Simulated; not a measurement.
# The cost of calculations on C4H5BrN2Si

C4H5BrN2Si (SMILES [SiH3]c1nccnc1Br) has 13 atoms, and is taken here as neutral and with spin multiplicity 1. A run at the CCSD(T)/def2-SVP level (159 basis functions) took 2.8 min, on 2 threads of an Intel Xeon at 2.5 GHz (Skylake/Cascade Lake). Every run below took under five minutes.

Neighbour distances include: C–Br 1.91 Å, Si–C 1.90 Å, C–N 1.31 to 1.34 Å, C–C 1.40 to 1.42 Å. Single points, computed with an electronic-structure code. Each run used 2 threads of an Intel Xeon at 2.5 GHz (Skylake/Cascade Lake).

| Method | Basis | Energy (hartree) | Correlation energy (hartree) | Wall time | Notes |
| --- | --- | --- | --- | --- | --- |
| MP2 | def2-TZVPP (346 functions) | −3126.12436 | −1.41756 | 56 s | 20 frozen orbitals |
| CCSD(T) | def2-SVP (159 functions) | −3125.24535 | −1.25180 | 2.8 min | 20 frozen orbitals |

No ratio is drawn from the two times, since the runs differ in settings.

Another geometry was used too. Neighbour distances include: C–Br 1.90 Å, Si–C 1.90 Å, C–N 1.31 to 1.33 Å, C–C 1.39 to 1.40 Å. Single point, computed with an electronic-structure code. Settings: def2-SVP (159 functions); no search from other starts. r²SCAN-D4 took 7.2 s on 2 threads of an Intel Xeon at 2.5 GHz (Skylake/Cascade Lake). Result: energy −3127.78320 hartree, HOMO–LUMO gap 3.56 eV.

The CCSD(T)/def2-SVP run was launched with `dft run input.yaml --threads 2 --pin off --max-ram 5220MiB --events-out events.jsonl --progress --plain --runs-dir runs`.

Each time is the wall time of a single run on a host shared with other jobs, which makes it rough. The times of the program are those of a development build of December 2026. Unless noted, its times include a search for a lower state from other starts. Results belong to these settings; their convergence is not shown here.
